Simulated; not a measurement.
# Ti4Hg3PbO12: results and run times by method

The system is a crystal of composition Ti4Hg3PbO12. A relaxation of cell and atoms at the r²SCAN level (20 atoms, 6×6×6 k mesh) took 9.4 min, on 8 threads of an Arm Neoverse V1. Every run below took under ten minutes.

Starting cell: 20 atoms, space group Imm2, edges of 6.797 Å, angles of 110.4°, 110.4° and 107.6°, 12.07 Å³ per atom. Relaxations of cell and atoms, computed with an electronic-structure code. Settings: a 6×6×6 k mesh; no spin polarisation. Each one ran with 8 threads of an Arm Neoverse V1.

| Method | Basis | Relaxed volume (Å³/atom) | Gap (eV) | Wall time |
| --- | --- | --- | --- | --- |
| PBE-D3(BJ) | PAW, 420 eV | 11.74 | 1.94 | 7.1 min |
| PBEsol | PAW, 420 eV | 11.50 | 1.84 | 5.6 min |
| r²SCAN | PAW, 500 eV | 11.66 | 2.28 | 9.4 min |

No ratio to PBE-D3(BJ) is drawn for r²SCAN, since the runs differ in settings.

The r²SCAN run was launched with `dft run input.yaml --threads 8 --pin off --max-ram 22528MiB --backend cpu --events-out ev --progress --plain --runs-dir out`.

Each time is the wall time of a single run on a shared host, where other jobs can slow it. The times of the program are those of a development build of December 2026. Gaps are read on the k mesh, which can miss the band edges. The results hold for the settings shown, and need not be converged.
